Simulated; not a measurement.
# What PBE and PBE0 cost for Mn2O2

Mn2O2 has 4 atoms, and is taken here with a charge of +1 and with spin multiplicity 2. A run at the PBE0-D4/def2-TZVP level (152 basis functions) took 3.9 s, on 4 threads of an Arm Neoverse V2, building on an earlier run. Every run below took under ten seconds.

Neighbour distances: Mn–Mn 2.61 Å, Mn–O 1.71 to 1.92 Å. Single points, computed with an electronic-structure code. Settings: def2-TZVP (152 functions); unrestricted; no search from other starts; started from an earlier run. Each run used 4 threads of an Arm Neoverse V2.

| Method | Energy (hartree) | Wall time |
| --- | --- | --- |
| PBE-D4 | −2451.73374 | 2.6 s |
| PBE0-D4 | −2451.73886 | 3.9 s |

No cost ratio is given, because of a start from an earlier run. ⟨S²⟩ of the unrestricted determinant reaches 4.81, against 0.75 for a pure spin state.

The PBE0-D4 run was launched with `dft run in.yaml --threads 4 --pin off --events-out ev --progress --plain --max-ram 3916MiB`.

Each time is the wall time of a single run on a host shared with other jobs, which makes it rough. The program was a development build of December 2026, and later builds may differ in speed. Results belong to these settings; their convergence is not shown here.
